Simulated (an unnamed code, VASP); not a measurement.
# The cost of calculations on InB3As4

The system is a crystal of composition InB3As4. A run at the HSE06 level (8 atoms, 4×2×4 k mesh) finished in 34 min in VASP, with 2 MPI ranks on an Intel Xeon Platinum 8375C (Ice Lake).

Cell: 8 atoms, space group Pmm2, edges of 3.537, 7.332 and 5.162 Å, angles of 90°, 16.74 Å³ per atom. Single points with forces and stress, run with VASP 6.6.1. Settings: plane waves to 520 eV with PAW (As, B, In_d); no spin polarisation.

| Method | k mesh | Gap (eV) | Pressure (GPa) | Largest force (eV/Å) | Wall time | Hardware | Notes |
| --- | --- | --- | --- | --- | --- | --- | --- |
| PBE | 8×4×6 | none | 2.3 | 0.305 | 2.3 min | 1 MPI rank, Intel Xeon Platinum 8488C (Sapphire Rapids) |  |
| r²SCAN | 6×4×4 | none | 0.1 | 0.012 | 6.3 min | 1 MPI rank, Intel Xeon Platinum 8488C (Sapphire Rapids) |  |
| HSE06 | 4×2×4 | 0.22 | −0.8 | 0.167 | 34 min | 2 MPI ranks, Intel Xeon Platinum 8375C (Ice Lake) | PRECFOCK = Fast |

No ratio to PBE is drawn for r²SCAN or HSE06, since the runs differ in hardware or settings. The times of r²SCAN and HSE06 include a first step with PBE, which took 86 s and 58 s.

Starting cell: 8 atoms, space group Pmm2, edges of 3.520, 7.444 and 5.186 Å, angles of 90°, 16.98 Å³ per atom. Relaxation of cell and atoms, run with the unnamed code. Settings: plane waves to 500 eV with PAW; a 6×4×4 k mesh; no spin polarisation; r²SCAN. Result: relaxed volume 16.74 Å³/atom, no gap.

Each step of the HSE06 run was launched with `mpirun -np 2 vasp_std > vasp.out`.

Each time is the wall time of a single run on a shared host, where other jobs can slow it. Gaps are read on the k mesh, which can miss the band edges. The results hold for the settings shown, and need not be converged.
